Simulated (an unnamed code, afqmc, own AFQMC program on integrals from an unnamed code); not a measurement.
ScNH2Cl2: results and run times by method

ScNH2Cl2 has 6 atoms, and is taken here as neutral and with spin multiplicity 1.

Neighbour distances: Sc–Cl 2.30 Å, Sc–N 1.92 Å, N–H 1.02 Å. Single points, run with the unnamed code.

Method   Basis                       Energy (hartree)  Correlation energy (hartree)  Wall time  Hardware                                           Notes
PBE      def2-TZVP (162 functions)   −1736.66382       –                             6.5 s      1 thread, AMD EPYC 7R13 (Zen 3)                    unrestricted
r²SCAN   def2-TZVP (162 functions)   −1737.20658       –                             14 s       1 thread, AMD EPYC 7R13 (Zen 3)                    unrestricted
HF       def2-TZVP (162 functions)   −1734.65496       –                             1.9 s      1 × NVIDIA H100 + 1 thread, AMD EPYC 7R13 (Zen 3)  unrestricted
B3LYP    def2-TZVP (162 functions)   −1737.37656       –                             9.5 s      1 thread, AMD EPYC 7R13 (Zen 3)                    unrestricted
PBE0     def2-TZVP (162 functions)   −1736.76838       –                             9.5 s      1 thread, AMD EPYC 7R13 (Zen 3)                    unrestricted
ωB97M-V  def2-TZVP (162 functions)   −1737.21199       –                             28 s       1 thread, AMD EPYC 7R13 (Zen 3)                    unrestricted
B2PLYP   def2-TZVP (162 functions)   −1736.79068       –                             12 s       1 thread, AMD EPYC 7R13 (Zen 3)                    20 frozen orbitals; unrestricted
CCSD(T)  def2-TZVPP (207 functions)  −1735.39879       −0.73877                      1.9 s      1 × NVIDIA H100 + 1 thread, AMD EPYC 7R13 (Zen 3)  20 frozen orbitals
CCSD(T)  def2-QZVPP (350 functions)  −1735.49726       −0.79555                      7.5 s      1 × NVIDIA H100 + 1 thread, AMD EPYC 7R13 (Zen 3)  20 frozen orbitals

No ratio to PBE/def2-TZVP is drawn for the higher levels, because of different hardware or settings or searches for a lower state.

The geometry is the same as above. Single point, computed with afqmc (an in-house AFQMC program). Settings: def2-TZVP (162 functions); 24 correlated electrons; integrals made beforehand; AFQMC/HF (phaseless, with the HF trial state; statistical error 1.39 millihartree). Result: energy −1735.38461 hartree.

The AFQMC/HF/def2-TZVP run was launched with:
    afqmc ham --method phaseless --trial hf --walkers 1000 --populations 20 --least-time 40 --time-step 0.005 --steps-per-block 20 --equilibration-blocks 160 --max-blocks 4000 --target-error 0.0014999999999999998 --factor-cut 1e-05 --seed 2925 --taylor-order 6

Times are wall-clock times, each measured once on a shared host, where other jobs can slow it. Other jobs may have used the GPU too. The times of the unnamed code are those of a development build of December 2026. Unless noted, its times include a search for a lower state from other starts. The results hold for the settings shown, and need not be converged.
